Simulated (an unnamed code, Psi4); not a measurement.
# What CCSD(T) cost for WSCl2F2

WSCl2F2 (SMILES [F][W]([F])(=[S])([Cl])[Cl]) has 6 atoms, and is taken here as neutral and with spin multiplicity 1. A run at the CCSD(T)/def2-TZVPP level (244 basis functions) needed 5.2 min in the unnamed code, on 4 threads of an Arm Neoverse V2.

Neighbour distances: W–Cl 2.27 Å, W–S 2.09 Å, W–F 1.86 Å. Single points, computed with the unnamed code. Settings: core potential. Each one ran with 4 threads of an Arm Neoverse V2.

| Method | Basis | Energy (hartree) | Correlation energy (hartree) | HOMO–LUMO gap (eV) | Dipole (D) | Wall time | Notes |
| --- | --- | --- | --- | --- | --- | --- | --- |
| BLYP-D4 | def2-TZVPP (244 functions) | −1585.77476 | – | 2.86 | – | 2.7 s |  |
| revPBE-D4 | def2-TZVPP (244 functions) | −1585.56282 | – | 2.93 | – | 2.6 s |  |
| B97M-V | def2-TZVPP (244 functions) | −1585.36559 | – | 3.32 | – | 9.0 s |  |
| r²SCAN-D4 | def2-TZVPP (244 functions) | −1585.65794 | – | 3.24 | 0.91 | 6.5 s | also forces |
| CAM-B3LYP-D4 | def2-TZVPP (244 functions) | −1585.70703 | – | 7.19 | – | 4.6 s |  |
| HSE06-D4 | def2-TZVPP (244 functions) | −1585.09931 | – | 4.09 | – | 4.7 s |  |
| PBE0-D4 | def2-TZVPP (244 functions) | −1585.13009 | – | 4.86 | – | 4.0 s |  |
| B2PLYP | def2-TZVPP (244 functions) | −1585.16839 | – | – | – | 7.5 s | 17 frozen orbitals |
| MP2 | def2-QZVPP (405 functions) | −1583.91273 | −1.73693 | – | – | 17 s | 17 frozen orbitals |
| RPA@PBE | def2-TZVPP (244 functions) | −1584.33667 | −2.32141 | – | – | 8.0 s | 17 frozen orbitals |
| CCSD(T) | def2-TZVPP (244 functions) | −1583.75991 | −1.63133 | – | – | 5.2 min | 17 frozen orbitals |

At the same numerical settings on the same kind of machine, B2PLYP/def2-TZVPP took about 2.8 times as long as BLYP-D4/def2-TZVPP, RPA@PBE/def2-TZVPP about 3.0 times and CCSD(T)/def2-TZVPP about 120 times. No ratio to BLYP-D4/def2-TZVPP is drawn for r²SCAN-D4/def2-TZVPP or MP2/def2-QZVPP, since the runs differ in settings.

Neighbour distances: W–Cl 2.27 Å, W–S 2.09 Å, W–F 1.86 Å. Single points, run with Psi4 1.11. Settings: density fitting; core potential. Each run used 2 threads of an Intel Xeon 6975P-C (Granite Rapids).

| Method | Basis | Energy (hartree) | Correlation energy (hartree) | HOMO–LUMO gap (eV) | Dipole (D) | Notes |
| --- | --- | --- | --- | --- | --- | --- |
| PBE-D4 | def2-TZVPP (244 functions) | −1585.10762 | – | 2.90 | 0.87 |  |
| r²SCAN-D4 | def2-TZVPP (244 functions) | −1585.65804 | – | 3.24 | 0.91 |  |
| ωB97M-V | def2-TZVPP (244 functions) | −1585.55321 | – | 9.07 | 1.17 |  |
| MP2 | def2-QZVPP (405 functions) | −1583.91219 | −1.73664 | – | – | 17 frozen orbitals; density fitting for correlation |

No ratio to PBE-D4/def2-TZVPP is drawn for r²SCAN-D4/def2-TZVPP, ωB97M-V/def2-TZVPP or MP2/def2-QZVPP, since the runs differ in settings.

The CCSD(T)/def2-TZVPP run was launched with `dft run in.yaml --threads 4 --pin off --events-out ev --progress --plain --max-ram 10444MiB`.

Each time is the wall time of a single run on a host shared with other jobs, which makes it rough. The unnamed code was a development build of December 2026, and later builds may differ in speed. Unless noted, its times include a search for a lower state from other starts. Results belong to these settings; their convergence is not shown here.
